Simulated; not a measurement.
# What r²SCAN and CCSD(T) cost for C5H8FNS

C5H8FNS (SMILES N=C1CC(F)CC1S) has 16 atoms, and is taken here as neutral and with spin multiplicity 1. A run at the CCSD(T)/def2-SVP level (156 basis functions) took 55 s, on 4 threads of an Arm Neoverse V1. Every run below took under a minute.

Neighbour distances include: C–S 1.82 Å, C–F 1.40 Å, C–N 1.27 Å, C–C 1.52 to 1.53 Å. Single points, computed with an electronic-structure code. Hardware for each run: 4 threads of an Arm Neoverse V1.
- MP2 (def2-TZVPP, 371 functions; 12 frozen orbitals): 14 s; energy −747.00103 hartree, correlation energy −1.45337 hartree
- CCSD(T) (def2-SVP, 156 functions; 12 frozen orbitals): 55 s; energy −746.27576 hartree, correlation energy −1.26790 hartree

No cost ratio is given, since the runs differ in settings.

Another geometry was used too. Neighbour distances include: C–S 1.83 Å, C–F 1.38 Å, C–N 1.25 Å, C–C 1.51 to 1.53 Å. Single point, run with an electronic-structure code. Settings: def2-SVP (156 functions); no search from other starts. r²SCAN-D4 took 2.2 s on 4 threads of an Arm Neoverse V1. Result: energy −747.51835 hartree.

The CCSD(T)/def2-SVP run was launched with `dft run input.yaml --threads 4 --pin off --max-ram 7830MiB --events-out events.jsonl --progress --plain --runs-dir runs`.

Each time is the wall time of a single run on a shared host, where other jobs can slow it. The times of the program are those of a development build of December 2026. Unless noted, its times include a search for a lower state from other starts. The results hold for the settings shown, and need not be converged.
